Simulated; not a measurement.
# AlNH3: results and run times by method

AlNH3 has 5 atoms, and is taken here with a charge of −1 and with spin multiplicity 1. A run at the CCSD(T)/def2-TZVPPD level (136 basis functions) finished in 5.0 s, on 2 threads of an Arm Neoverse V2.

Neighbour distances: Al–N 1.73 Å, Al–H 1.63 to 1.65 Å, N–H 1.02 Å. Single points, run with an electronic-structure code. Settings: def2-TZVPPD (136 functions). Hardware for each run: 2 threads of an Arm Neoverse V2.

| Method | Energy (hartree) | Correlation energy (hartree) | HOMO–LUMO gap (eV) | Wall time | Notes |
| --- | --- | --- | --- | --- | --- |
| PBE-D4 | −298.81747 | – | – | 0.90 s |  |
| r²SCAN-D4 | −298.96135 | – | – | 1.8 s |  |
| B3LYP-D4 | −299.05727 | – | – | 1.1 s |  |
| PBE0-D4 | −298.83646 | – | 4.44 | 1.0 s |  |
| ωB97M-V | −298.97490 | – | – | 3.5 s |  |
| CCSD(T) | −298.47803 | −0.36221 | – | 5.0 s | 6 frozen orbitals |

At the same numerical settings on the same kind of machine, ωB97M-V took about 2.0 times as long as r²SCAN-D4, and CCSD(T) about 2.8 times.

The CCSD(T) run was launched with `dft run in.yaml --threads 2 --pin off --events-out ev --progress --plain --max-ram 4352MiB`.

Times are wall-clock times, each measured once on a shared host, where other jobs can slow it. The times of the program are those of a development build of December 2026. Unless noted, its times include a search for a lower state from other starts. The results hold for the settings shown, and need not be converged.
